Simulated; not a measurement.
# What HF and r²SCAN cost for LiAlGeNH7

LiAlGeNH7 has 11 atoms, and is taken here as neutral and with spin multiplicity 1. A run at the r²SCAN-D4/def2-SVP level (108 basis functions) needed 2.5 s, on 2 threads of an Arm Neoverse V1. Every run below took under ten seconds.

Neighbour distances include: Ge–N 1.92 Å, Li–Ge 2.94 Å, Li–Al 2.65 Å, Li–N 1.95 Å. Single points, run with an electronic-structure code. Hardware for each run: 2 threads of an Arm Neoverse V1.

| Method | Basis | Energy (hartree) | Wall time | Notes |
| --- | --- | --- | --- | --- |
| r²SCAN-D4 | def2-SVP (108 functions) | −2385.45464 | 2.5 s | no search from other starts |
| HF | STO-3G (44 functions) | −2355.88396 | 0.24 s |  |

No cost ratio is given, since the runs differ in settings.

The r²SCAN-D4/def2-SVP run was launched with `dft run input.yaml --threads 2 --pin off --max-ram 4350MiB --events-out events.jsonl --progress --plain --runs-dir runs`.

Times are wall-clock times, each measured once on a host shared with other jobs, which makes it rough. The program was a development build of December 2026, and later builds may differ in speed. Unless noted, its times include a search for a lower state from other starts. The results hold for the settings shown, and need not be converged.
